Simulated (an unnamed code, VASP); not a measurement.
# What r²SCAN cost for KNa3H4

The system is a crystal of composition KNa3H4. A relaxation of cell and atoms at the r²SCAN+rVV10 level (8 atoms, 4×4×4 k mesh) needed 39 min in VASP, with 1 MPI rank on an AMD EPYC (Zen 3).

Starting cell: 8 atoms, space group P-43m, edges of 6.154 Å, angles of 90°, 29.14 Å³ per atom. Relaxation of cell and atoms, computed with VASP 6.6.1. Settings: plane waves to 550 eV with PAW (H, K_sv, Na_pv); a 4×4×4 k mesh; no spin polarisation. r²SCAN+rVV10 took 39 min with 1 MPI rank on an AMD EPYC (Zen 3). Result: relaxed volume 28.33 Å³/atom, gap 3.73 eV.

The time of r²SCAN+rVV10 includes a first relaxation with PBE, which took 6.2 min.

Starting cell: 8 atoms, space group P1, edges of 5.411, 5.427 and 5.431 Å, angles of 90.6°, 89.9° and 90.4°, 19.94 Å³ per atom. Relaxation of cell and atoms, computed with the unnamed code. Settings: plane waves to 420 eV with PAW; a 4×4×4 k mesh; no spin polarisation; PBEsol. Result: relaxed volume 19.81 Å³/atom, gap 3.33 eV.

Each step of the r²SCAN+rVV10 run was launched with `mpirun -np 1 vasp_std > vasp.out`.

Times are wall-clock times, each measured once on a shared host, where other jobs can slow it. The unnamed code was a development build of December 2026. Gaps are read on the k mesh, which can miss the band edges. Results belong to these settings; their convergence is not shown here.
